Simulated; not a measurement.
# BSbH4O: results and run times by method

BSbH4O (SMILES O[BH][SbH2]) has 7 atoms, and is taken here as neutral and with spin multiplicity 1. A run at the CCSD(T)/def2-TZVPP level (168 basis functions) took 58 s, on 2 threads of an Arm Neoverse V1. Every run below took under a minute.

Neighbour distances include: B–Sb 2.27 Å, B–O 1.34 Å, Sb–H 1.71 Å, O–H 0.96 Å. Single points, computed with an electronic-structure code. Settings: core potential. Each one ran with 2 threads of an Arm Neoverse V1.

| Method | Basis | Energy (hartree) | Correlation energy (hartree) | HOMO–LUMO gap (eV) | Dipole (D) | Wall time | Notes |
| --- | --- | --- | --- | --- | --- | --- | --- |
| BLYP-D4 | def2-TZVPP (168 functions) | −342.72683 | – | 4.08 | – | 1.8 s |  |
| revPBE-D4 | def2-TZVPP (168 functions) | −342.82416 | – | 4.10 | – | 1.7 s |  |
| B97M-V | def2-TZVPP (168 functions) | −342.78233 | – | 4.50 | – | 8.0 s |  |
| r²SCAN-D4 | def2-TZVPP (168 functions) | −342.83492 | – | 4.58 | 1.04 | 4.0 s | also forces |
| HSE06-D4 | def2-TZVPP (168 functions) | −342.67913 | – | 5.27 | – | 2.9 s |  |
| PBE0-D4 | def2-TZVPP (168 functions) | −342.68673 | – | 6.04 | – | 2.5 s |  |
| ωB97X-V | def2-TZVPP (168 functions) | −342.74473 | – | 10.33 | – | 7.0 s |  |
| PBE-QIDH | def2-TZVPP (168 functions) | −342.46862 | – | – | – | 4.9 s | 6 frozen orbitals |
| MP2 | def2-QZVPP (316 functions) | −342.17463 | −0.96559 | – | – | 13 s | 6 frozen orbitals |
| RPA@PBE | def2-TZVPP (168 functions) | −342.23410 | −1.07225 | – | – | 5.5 s | 6 frozen orbitals |
| CCSD(T) | def2-TZVPP (168 functions) | −341.94129 | −0.73894 | – | – | 58 s | 6 frozen orbitals |

At the same numerical settings on the same kind of machine, PBE-QIDH/def2-TZVPP took about 2.8 times as long as BLYP-D4/def2-TZVPP, RPA@PBE/def2-TZVPP about 3.1 times and CCSD(T)/def2-TZVPP about 33 times. No ratio to BLYP-D4/def2-TZVPP is drawn for r²SCAN-D4/def2-TZVPP or MP2/def2-QZVPP, since the runs differ in settings.

The CCSD(T)/def2-TZVPP run was launched with `dft run in.yaml --threads 2 --pin off --events-out ev --progress --plain --max-ram 4352MiB`.

Each time is the wall time of a single run on a shared host, where other jobs can slow it. The program was a development build of December 2026, and later builds may differ in speed. Unless noted, its times include a search for a lower state from other starts. Results belong to these settings; their convergence is not shown here.
